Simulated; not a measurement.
# What HF and r²SCAN cost for C3H7F3Si

C3H7F3Si (SMILES CC[SiH2]C(F)(F)F) has 14 atoms, and is taken here as neutral and with spin multiplicity 1. A run at the r²SCAN-D4/def2-SVP level (137 basis functions) took 1.8 s, on 4 threads of an Arm Neoverse V1.

Neighbour distances include: Si–C 1.90 to 1.95 Å, C–F 1.35 Å, C–C 1.53 Å, Si–H 1.46 Å. Single points, run with an electronic-structure code. Each one ran with 4 threads of an Arm Neoverse V1.
- r²SCAN-D4 (def2-SVP, 137 functions; no search from other starts): 1.8 s; energy −706.92739 hartree
- HF (STO-3G, 46 functions): 0.18 s; energy −696.04733 hartree

No ratio is drawn from the two times, since the runs differ in settings.

The r²SCAN-D4/def2-SVP run was launched with `dft run input.yaml --threads 4 --pin off --max-ram 7830MiB --events-out events.jsonl --progress --plain --runs-dir runs`.

Each time is the wall time of a single run on a shared host, where other jobs can slow it. The program was a development build of December 2026, and later builds may differ in speed. Unless noted, its times include a search for a lower state from other starts. The results hold for the settings shown, and need not be converged.
